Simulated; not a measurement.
# BSiN2H7 at 2 levels of theory: results, times and hardware

BSiN2H7 (SMILES NBN[SiH3]) has 11 atoms, and is taken here as neutral and with spin multiplicity 3, which need not be its ground state. A run at the PBE0/def2-TZVPD level (217 basis functions) took 33 s, on 2 threads of an Arm Neoverse V2. Every run below took under a minute.

Neighbour distances include: Si–N 1.74 Å, B–N 1.41 to 1.43 Å, Si–H 1.49 to 1.50 Å, N–H 1.01 to 1.02 Å. Single point, run with an electronic-structure code. Settings: def2-TZVPD (217 functions); unrestricted. PBE0 took 33 s on 2 threads of an Arm Neoverse V2. Result: energy −427.71836 hartree.

Another geometry was used too. Neighbour distances include: Si–N 1.73 Å, B–N 1.39 to 1.42 Å, Si–H 1.46 to 1.47 Å, N–H 1.00 to 1.01 Å. Single point, computed with an electronic-structure code. Settings: def2-SVP (95 functions); unrestricted; no search from other starts. r²SCAN-D4 took 5.1 s on 2 threads of an Arm Neoverse V2. Result: energy −427.62416 hartree.

The PBE0/def2-TZVPD run was launched with `dft run input.yaml --threads 2 --pin off --max-ram 4350MiB --events-out events.jsonl --progress --plain --runs-dir runs`.

Times are wall-clock times, each measured once on a host shared with other jobs, which makes it rough. The program was a development build of December 2026, and later builds may differ in speed. Unless noted, its times include a search for a lower state from other starts. The results hold for the settings shown, and need not be converged.
